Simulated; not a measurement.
B18O26Cl at 3 levels of theory: results, times and hardware

The system is a supercell of composition B18O26Cl. A run at the HSE06 level (45 atoms, 1×1×1 shifted k mesh) took 1.7 min, on 8 threads of an Intel Xeon at 2.5 GHz (Skylake/Cascade Lake), building on an earlier run.

Cell: 45 atoms, edges of 7.531, 7.531 and 8.366 Å, angles of 90°, 90° and 120°, 9.13 Å³ per atom. Single points with forces, computed with an electronic-structure code. Settings: a 1×1×1 shifted k mesh; spin-polarised; total moment held. Each one ran with 8 threads of an Intel Xeon at 2.5 GHz (Skylake/Cascade Lake).

Method  Basis                         Gap (eV)  Largest force (eV/Å)  Net moment (μB)  Wall time  Notes
LDA     PAW (an earlier set), 420 eV  0.53      0.383                 1.00             8.6 s
r²SCAN  PAW (an earlier set), 500 eV  1.00      0.484                 1.00             24 s
HSE06   PAW (an earlier set), 420 eV  1.50      0.663                 1.00             1.7 min    started from an earlier run; also populations, field gradients and analysis of states

No ratio to LDA is drawn for r²SCAN or HSE06, since the runs differ in settings. The gap is 0.97 eV wider with HSE06 than with LDA. At one k point in this cell, the results of HSE06 may be off.

The HSE06 run was launched with:
    dft run input.yaml --threads 8 --pin off --max-ram 19783MiB --backend cpu --events-out ev --progress --plain --runs-dir out

Times are wall-clock times, each measured once on a shared host, where other jobs can slow it. The program was a development build of December 2026, and later builds may differ in speed. With spin, its times can include a search for a lower state. Gaps lie between the cell's highest filled and lowest empty level on the k mesh. The 1×1×1 mesh is coarse, and a denser one would cost more. The results hold for the settings shown, and need not be converged.
